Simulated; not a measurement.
# Timings for RbAu4In6: PBE and r²SCAN

The system is a crystal of composition RbAu4In6. A relaxation of cell and atoms at the r²SCAN level (11 atoms, 5×5×7 k mesh) needed 1.8 min, on 4 threads of an Intel Xeon 6975P-C (Granite Rapids).

Starting cell: 11 atoms, space group P-6m2, edges of 8.079, 8.079 and 4.486 Å, angles of 90°, 90° and 120°, 23.05 Å³ per atom. Relaxations of cell and atoms, run with an electronic-structure code. Settings: no spin polarisation.
- PBE (plane waves to 420 eV with PAW; 3×3×4 mesh): 2.0 min on 1 thread of an Arm Neoverse V2; relaxed volume 24.61 Å³/atom, no gap
- r²SCAN (plane waves to 500 eV with PAW (an earlier set); 5×5×7 mesh): 1.8 min on 4 threads of an Intel Xeon 6975P-C (Granite Rapids); relaxed volume 23.62 Å³/atom, no gap

No ratio is drawn from the two times, since the runs differ in hardware and settings.

The r²SCAN run was launched with `dft run input.yaml --threads 4 --pin off --max-ram 10240MiB --backend cpu --events-out ev --progress --plain --runs-dir out`.

Each time is the wall time of a single run on a shared host, where other jobs can slow it. The times of the program are those of a development build of December 2026. Results belong to these settings; their convergence is not shown here.
